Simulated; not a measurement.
# The cost of calculations on CHGeO2

CHGeO2 has 5 atoms, and is taken here with a charge of −1 and with spin multiplicity 1. A run at the r²SCAN-D4/def2-SVPD level (112 basis functions) took 0.62 s, on 2 threads of an AMD EPYC 9B45 (Zen 5). Every run below took under ten seconds.

Neighbour distances: Ge–O 1.97 Å, Ge–C 2.42 Å, C–O 1.33 Å. No bond of normal length joins CGeO2 and H, which come within 1.93 Å. Single points, run with an electronic-structure code. Each run used 2 threads of an AMD EPYC 9B45 (Zen 5).

| Method | Basis | Energy (hartree) | Wall time | Notes |
| --- | --- | --- | --- | --- |
| r²SCAN-D4 | def2-SVPD (112 functions) | −2265.66836 | 0.62 s | no search from other starts |
| HF | STO-3G (34 functions) | −2237.21293 | 0.08 s |  |

No cost ratio is given, since the runs differ in settings.

The r²SCAN-D4/def2-SVPD run was launched with `dft run input.yaml --threads 2 --pin off --max-ram 4350MiB --events-out events.jsonl --progress --plain --runs-dir runs`.

Times are wall-clock times, each measured once on a host shared with other jobs, which makes it rough. The program was a development build of December 2026, and later builds may differ in speed. Unless noted, its times include a search for a lower state from other starts. The results hold for the settings shown, and need not be converged.
